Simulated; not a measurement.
# How long does CCSD(T) take for CuCl2?

CuCl2 has 3 atoms, and is taken here with a charge of +1 and with spin multiplicity 1. A run at the CCSD(T)/def2-TZVPPD level (169 basis functions) finished in 18 s, on 2 threads of an Arm Neoverse V1. Every run below took under a minute.

Neighbour distances: Cu–Cl 2.23 Å, Cl–Cl 1.99 Å. Single points, computed with an electronic-structure code. Each one ran with 2 threads of an Arm Neoverse V1.

| Method | Basis | Energy (hartree) | Correlation energy (hartree) | HOMO–LUMO gap (eV) | Wall time | Notes |
| --- | --- | --- | --- | --- | --- | --- |
| BLYP-D4 | def2-TZVPPD (169 functions) | −2560.73988 | – | – | 2.8 s |  |
| PBE-D4 | def2-TZVPPD (169 functions) | −2560.02323 | – | – | 2.5 s |  |
| B97M-V | def2-TZVPPD (169 functions) | −2560.04819 | – | – | 8.0 s |  |
| r²SCAN-D4 | def2-TZVPPD (169 functions) | −2560.55556 | – | – | 5.5 s |  |
| HF | STO-3G (36 functions) | −2529.19000 | – | – | 1.5 s |  |
| HSE06-D4 | def2-TZVPPD (169 functions) | −2560.07670 | – | – | 3.8 s |  |
| PBE0-D4 | def2-TZVPPD (169 functions) | −2560.09429 | – | 5.20 | 4.1 s |  |
| ωB97M-V | def2-TZVPPD (169 functions) | −2560.50776 | – | – | 11 s |  |
| B2PLYP | def2-TZVPPD (169 functions) | −2560.10150 | – | – | 7.0 s | 19 frozen orbitals |
| MP2 | def2-QZVPPD (258 functions) | −2558.66865 | −0.91621 | – | 14 s | 19 frozen orbitals |
| CCSD(T) | def2-TZVPPD (169 functions) | −2558.54348 | −0.85736 | – | 18 s | 19 frozen orbitals |

With matching settings and hardware, ωB97M-V/def2-TZVPPD took about 4.5 times as long as PBE-D4/def2-TZVPPD, B2PLYP/def2-TZVPPD about 2.8 times and CCSD(T)/def2-TZVPPD about 7.1 times. No ratio to PBE-D4/def2-TZVPPD is drawn for MP2/def2-QZVPPD, since the runs differ in settings.

The CCSD(T)/def2-TZVPPD run was launched with `dft run in.yaml --threads 2 --pin off --events-out ev --progress --plain --max-ram 5222MiB`.

Times are wall-clock times, each measured once on a shared host, where other jobs can slow it. The program was a development build of December 2026, and later builds may differ in speed. Unless noted, its times include a search for a lower state from other starts. The results hold for the settings shown, and need not be converged.
